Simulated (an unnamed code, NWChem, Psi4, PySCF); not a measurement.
How long does CCSD(T) take for C2N2?

C2N2 (SMILES [C-]#[N+][N+]#[C-]) has 4 atoms, and is taken here as neutral and with spin multiplicity 3, which need not be its ground state. A run at the CCSD(T)/cc-pVTZ level (120 basis functions) finished in 4.1 min in the unnamed code, on 1 thread of an Arm Neoverse V2.

Neighbour distances: N–N 1.27 Å, C–N 1.18 Å. Single points, computed with the unnamed code. Settings: cc-pVTZ (120 functions); unrestricted. Each one ran with 1 thread of an Arm Neoverse V2.

Method   Energy (hartree)  Correlation energy (hartree)  Wall time  Notes
BLYP     −185.39942        –                             53 s
PBE      −185.21619        –                             1.9 min
HF       −184.37640        –                             75 s
B3LYP    −185.41381        –                             51 s
PBE0     −185.19604        –                             3.5 min
MP2      −184.97063        −0.59423                      97 s       4 frozen orbitals
CCSD(T)  −185.02852        −0.65212                      4.1 min    4 frozen orbitals

No ratio to PBE is drawn for the higher levels, because of different settings or searches for a lower state. ⟨S²⟩ of the unrestricted determinant reaches 2.25, against 2.00 for a pure spin state. MP2 gives 91 % of the correlation energy of CCSD(T).

The geometry is the same as above. Single points, run with PySCF 2.14.0. Settings: cc-pVTZ (120 functions); unrestricted.

Method  Energy (hartree)  Hardware                   Notes
PBE     −185.21619        1 thread, Arm Neoverse V1
r²SCAN  −185.31679        1 thread, Arm Neoverse V1
B3LYP   −185.39073        1 thread, Arm Neoverse V1
B2PLYP  −185.23880        1 thread, Arm Neoverse V2  4 frozen orbitals

The geometry is the same as above. Single points, computed with Psi4 1.11. Settings: cc-pVTZ (120 functions); unrestricted.

Method  Energy (hartree)  Correlation energy (hartree)  Hardware                                               Notes
HF      −184.29613        –                             1 thread, Intel Xeon 6975P-C (Granite Rapids)
ωB97X   −185.31783        –                             1 thread, Intel Xeon Platinum 8488C (Sapphire Rapids)  also forces
B2PLYP  −185.27125        –                             1 thread, Intel Xeon Platinum 8488C (Sapphire Rapids)  4 frozen orbitals; density fitting for correlation
MP2     −184.97680        −0.68066                      1 thread, Intel Xeon 6975P-C (Granite Rapids)          4 frozen orbitals

No ratio to HF is drawn for ωB97X, B2PLYP or MP2, since the runs differ in hardware or settings. ⟨S²⟩ of the unrestricted determinant reaches 2.25, against 2.00 for a pure spin state.

The geometry is the same as above. Single points, computed with NWChem 7.3.0. Settings: cc-pVTZ (120 functions); unrestricted.

Method  Energy (hartree)  Correlation energy (hartree)  Dipole (D)  Hardware                                       Notes
PBE     −185.21619        –                             0.07        1 thread, Intel Xeon at 2.6 GHz (Ice Lake)
r²SCAN  −185.31678        –                             0.00        1 thread, Intel Xeon 6975P-C (Granite Rapids)
HF      −184.34866        –                             1.11        1 thread, Intel Xeon at 2.6 GHz (Ice Lake)
PBE0    −185.18194        –                             0.00        1 thread, Intel Xeon 6975P-C (Granite Rapids)
MP2     −184.93651        −0.58785                      –           1 thread, Intel Xeon at 2.6 GHz (Ice Lake)     4 frozen orbitals

The CCSD(T) run was launched with:
    dft run molecule.yaml --threads 1 --pin off --max-ram 3480MiB --events-out events.jsonl --progress --plain --runs-dir runs

Times are wall-clock times, each measured once on a host shared with other jobs, which makes it rough. The times of the unnamed code are those of a development build of December 2026. Unless noted, its times include a search for a lower state from other starts. The results hold for the settings shown, and need not be converged.
